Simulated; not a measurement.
# How long does r²SCAN take for CaGe2Te3?

The system is a crystal of composition CaGe2Te3. A run at the r²SCAN level (6 atoms, 8×8×8 k mesh) took 31 s, on 2 threads of an Arm Neoverse V2.

Cell: 6 atoms, space group I4/mmm, edges of 9.778 Å, angles of 154.5°, 154.5° and 36.4°, 28.94 Å³ per atom. Single points with forces, stress and bands on a path, computed with an electronic-structure code. Settings: an 8×8×8 k mesh; no spin polarisation. Each run used 2 threads of an Arm Neoverse V2.

| Method | Basis | Gap (eV) | Pressure (GPa) | Largest force (eV/Å) | Wall time |
| --- | --- | --- | --- | --- | --- |
| PBE | PAW, 420 eV | 0.98 | 0.6 | 0.062 | 18 s |
| r²SCAN | PAW, 500 eV | 0.91 | 0.0 | 0.004 | 31 s |

No ratio is drawn from the two times, since the runs differ in settings.

The r²SCAN run was launched with `dft run input.yaml --threads 2 --pin off --max-ram 3686MiB --backend cpu --events-out ev --progress --plain --runs-dir out`.

Each time is the wall time of a single run on a host shared with other jobs, which makes it rough. The times of the program are those of a development build of December 2026. Gaps are read on the k mesh, which can miss the band edges. The results hold for the settings shown, and need not be converged.
